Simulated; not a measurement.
# CH7OSi2: results and run times by method

CH7OSi2 (SMILES O[SiH2]C[SiH2]) has 11 atoms, and is taken here as neutral and with spin multiplicity 2. A run at the CCSD(T)/def2-TZVPP level (244 basis functions) took 20 min, on 4 threads of an Arm Neoverse V1.

Neighbour distances include: Si–O 1.65 Å, Si–C 1.87 to 1.88 Å, Si–H 1.48 to 1.49 Å, O–H 0.96 Å. Single points, computed with an electronic-structure code. Settings: unrestricted. Each one ran with 4 threads of an Arm Neoverse V1.

| Method | Basis | Energy (hartree) | Correlation energy (hartree) | Dipole (D) | Wall time | Notes |
| --- | --- | --- | --- | --- | --- | --- |
| LDA | def2-TZVPP (244 functions) | −693.31725 | – | – | 1.8 s |  |
| BLYP-D4 | def2-TZVPP (244 functions) | −696.56272 | – | – | 3.2 s |  |
| B97M-V | def2-TZVPP (244 functions) | −696.42380 | – | – | 14 s |  |
| r²SCAN-D4 | def2-TZVPP (244 functions) | −696.48393 | – | 1.93 | 8.0 s | also forces |
| CAM-B3LYP-D4 | def2-TZVPP (244 functions) | −696.56671 | – | – | 6.5 s |  |
| HSE06-D4 | def2-TZVPP (244 functions) | −696.20557 | – | – | 6.5 s |  |
| PBE0-D4 | def2-TZVPP (244 functions) | −696.22562 | – | – | 6.0 s |  |
| PBE-QIDH | def2-TZVPP (244 functions) | −696.03459 | – | – | 7.0 s | 12 frozen orbitals |
| MP2 | def2-QZVPP (464 functions) | −695.48215 | −0.69643 | – | 31 s | 12 frozen orbitals |
| RPA@PBE | def2-TZVPP (244 functions) | −695.83965 | −1.13235 | – | 6.0 s | 12 frozen orbitals |
| CCSD(T) | def2-TZVPP (244 functions) | −695.48357 | −0.72182 | – | 20 min | 12 frozen orbitals |

No ratio to LDA/def2-TZVPP is drawn for the higher levels, because of different settings or searches for a lower state.

The CCSD(T)/def2-TZVPP run was launched with `dft run in.yaml --threads 4 --pin off --events-out ev --progress --plain --max-ram 10444MiB`.

Times are wall-clock times, each measured once on a shared host, where other jobs can slow it. The program was a development build of December 2026, and later builds may differ in speed. Unless noted, its times include a search for a lower state from other starts. Results belong to these settings; their convergence is not shown here.
